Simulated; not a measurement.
# What PBE and B2PLYP cost for MoS3

MoS3 has 4 atoms, and is taken here with a charge of −1 and with spin multiplicity 2. A run at the B2PLYP/def2-TZVPD level (178 basis functions) needed 2.7 min, on 4 threads of an Arm Neoverse V2, building on an earlier run. Every run below took under five minutes.

Neighbour distances: Mo–S 2.16 to 2.18 Å, S–S 1.99 Å. Single points, computed with an electronic-structure code. Settings: def2-TZVPD (178 functions); unrestricted; no search from other starts; core potential; started from an earlier run. Each run used 4 threads of an Arm Neoverse V2.
- PBE-D4 (also forces): 16 s; energy −1262.46101 hartree
- CAM-B3LYP-D4: 79 s; energy −1262.88827 hartree
- PBE0-D4: 23 s; energy −1262.49319 hartree
- B2PLYP (15 frozen orbitals): 2.7 min; energy −1262.42480 hartree

No ratio to PBE-D4 is drawn for CAM-B3LYP-D4, PBE0-D4 or B2PLYP, since the runs differ in settings. ⟨S²⟩ of the unrestricted determinant reaches 1.76, against 0.75 for a pure spin state.

The B2PLYP run was launched with `dft run in.yaml --threads 4 --pin off --events-out ev --progress --plain --max-ram 3916MiB`.

Times are wall-clock times, each measured once on a shared host, where other jobs can slow it. The program was a development build of December 2026, and later builds may differ in speed. The results hold for the settings shown, and need not be converged.
